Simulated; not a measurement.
# The cost of calculations on Ta2Te4

Ta2Te4 has 6 atoms, and is taken here with a charge of +1 and with spin multiplicity 2. A run at the PBE0-D4/def2-TZVP level (280 basis functions) needed 92 s, on 4 threads of an Arm Neoverse V1. Every run below took under five minutes.

Neighbour distances: Ta–Ta 2.45 Å, Ta–Te 2.62 to 2.82 Å, Te–Te 2.74 Å. Single points, run with an electronic-structure code. Settings: def2-TZVP (280 functions); unrestricted; no search from other starts; core potential. Each run used 4 threads of an Arm Neoverse V1.
- PBE-D4 (started from an earlier run): 48 s; energy −1186.15268 hartree
- r²SCAN-D4 (started from an earlier run): 2.2 min; energy −1186.55764 hartree
- PBE0-D4: 92 s; energy −1186.10598 hartree

No ratio to PBE-D4 is drawn for r²SCAN-D4 or PBE0-D4, because of different settings or a start from an earlier run.

The PBE0-D4 run was launched with `dft run in.yaml --threads 4 --pin off --events-out ev --progress --plain --max-ram 4787MiB`.

Times are wall-clock times, each measured once on a shared host, where other jobs can slow it. The program was a development build of December 2026, and later builds may differ in speed. The results hold for the settings shown, and need not be converged.
